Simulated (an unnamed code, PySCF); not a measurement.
# Timings for SnSiH6O2: LDA, CCSD(T) and more

SnSiH6O2 (SMILES [OH][SnH2][O][SiH3]) has 10 atoms, and is taken here as neutral and with spin multiplicity 1. A run at the CCSD(T)/def2-TZVPP level (238 basis functions) took 2.8 min in the unnamed code, on 4 threads of an Arm Neoverse V2.

Neighbour distances include: Sn–O 1.96 Å, Si–O 1.63 Å, Sn–H 1.70 Å, Si–H 1.49 Å. Single points, computed with the unnamed code. Settings: core potential. Hardware for each run: 4 threads of an Arm Neoverse V2.

| Method | Basis | Energy (hartree) | Correlation energy (hartree) | HOMO–LUMO gap (eV) | Dipole (D) | Wall time | Notes |
| --- | --- | --- | --- | --- | --- | --- | --- |
| LDA | def2-TZVPP (238 functions) | −655.36038 | – | 5.24 | – | 1.1 s |  |
| BLYP-D4 | def2-TZVPP (238 functions) | −657.91055 | – | 5.33 | – | 1.9 s |  |
| B97M-V | def2-TZVPP (238 functions) | −657.87100 | – | 6.04 | – | 8.0 s |  |
| r²SCAN-D4 | def2-TZVPP (238 functions) | −657.96595 | – | 6.10 | 1.89 | 4.1 s | also forces |
| HSE06-D4 | def2-TZVPP (238 functions) | −657.68930 | – | 7.02 | – | 2.9 s |  |
| PBE0-D4 | def2-TZVPP (238 functions) | −657.70529 | – | 7.79 | – | 2.7 s |  |
| r²SCANh-D4 | def2-TZVPP (238 functions) | −657.94300 | – | 6.97 | – | 4.3 s |  |
| PBE-QIDH | def2-TZVPP (238 functions) | −657.40476 | – | – | – | 5.0 s | 11 frozen orbitals |
| MP2 | def2-QZVPP (446 functions) | −656.87085 | −1.19992 | – | – | 17 s | 11 frozen orbitals |
| RPA@PBE | def2-TZVPP (238 functions) | −657.05300 | −1.47271 | – | – | 5.5 s | 11 frozen orbitals |
| CCSD(T) | def2-TZVPP (238 functions) | −656.64408 | −0.99330 | – | – | 2.8 min | 11 frozen orbitals |

On like hardware and at like settings, PBE-QIDH/def2-TZVPP took about 4.5 times as long as LDA/def2-TZVPP, RPA@PBE/def2-TZVPP about 5.0 times and CCSD(T)/def2-TZVPP about 150 times. No ratio to LDA/def2-TZVPP is drawn for r²SCAN-D4/def2-TZVPP or MP2/def2-QZVPP, since the runs differ in settings.

Neighbour distances include: Sn–O 1.96 Å, Si–O 1.63 Å, Sn–H 1.70 Å, Si–H 1.49 Å. Single points with forces, computed with PySCF 2.14.0. Settings: def2-SVP (102 functions); core potential. Hardware for each run: 1 thread of an Intel Xeon 6975P-C (Granite Rapids).

| Method | Energy (hartree) | HOMO–LUMO gap (eV) | Dipole (D) |
| --- | --- | --- | --- |
| BP86 | −657.80950 | 5.52 | 1.79 |
| TPSS | −657.62959 | 5.84 | 1.77 |
| HF | −655.32978 | 15.02 | 1.98 |
| PBE0 | −657.38142 | 8.03 | 1.85 |

The CCSD(T)/def2-TZVPP run was launched with `dft run in.yaml --threads 4 --pin off --events-out ev --progress --plain --max-ram 10444MiB`.

Each time is the wall time of a single run on a shared host, where other jobs can slow it. The unnamed code was a development build of December 2026, and later builds may differ in speed. Unless noted, its times include a search for a lower state from other starts. The results hold for the settings shown, and need not be converged.
